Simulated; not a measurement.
# How long does CCSD(T) take for SiH3Se3F?

SiH3Se3F (SMILES F[SiH]([SeH])[Se][SeH]) has 8 atoms, and is taken here as neutral and with spin multiplicity 1. A run at the CCSD(T)/def2-SVP level (143 basis functions) took 55 s, on 2 threads of an Arm Neoverse V2.

Neighbour distances include: Se–Se 2.35 Å, Si–Se 2.26 to 2.28 Å, Si–F 1.63 Å, Se–H 1.47 to 1.48 Å. Single points, computed with an electronic-structure code. Hardware for each run: 2 threads of an Arm Neoverse V2.
- MP2 (def2-TZVPP, 259 functions; 33 frozen orbitals): 14 s; energy −7591.02753 hartree, correlation energy −1.18568 hartree
- CCSD(T) (def2-SVP, 143 functions; 33 frozen orbitals): 55 s; energy −7589.74025 hartree, correlation energy −1.03352 hartree

No ratio is drawn from the two times, since the runs differ in settings.

Another geometry was used too. Neighbour distances include: Se–Se 2.30 Å, Si–Se 2.27 to 2.31 Å, Si–F 1.60 Å, Se–H 1.44 to 1.45 Å. Single point, computed with an electronic-structure code. Settings: def2-SVP (143 functions); no search from other starts. r²SCAN-D4 took 3.3 s on 2 threads of an Arm Neoverse V2. Result: energy −7594.79214 hartree, HOMO–LUMO gap 3.58 eV.

The CCSD(T)/def2-SVP run was launched with `dft run input.yaml --threads 2 --pin off --max-ram 6090MiB --events-out events.jsonl --progress --plain --runs-dir runs`.

Each time is the wall time of a single run on a host shared with other jobs, which makes it rough. The times of the program are those of a development build of December 2026. Unless noted, its times include a search for a lower state from other starts. Results belong to these settings; their convergence is not shown here.
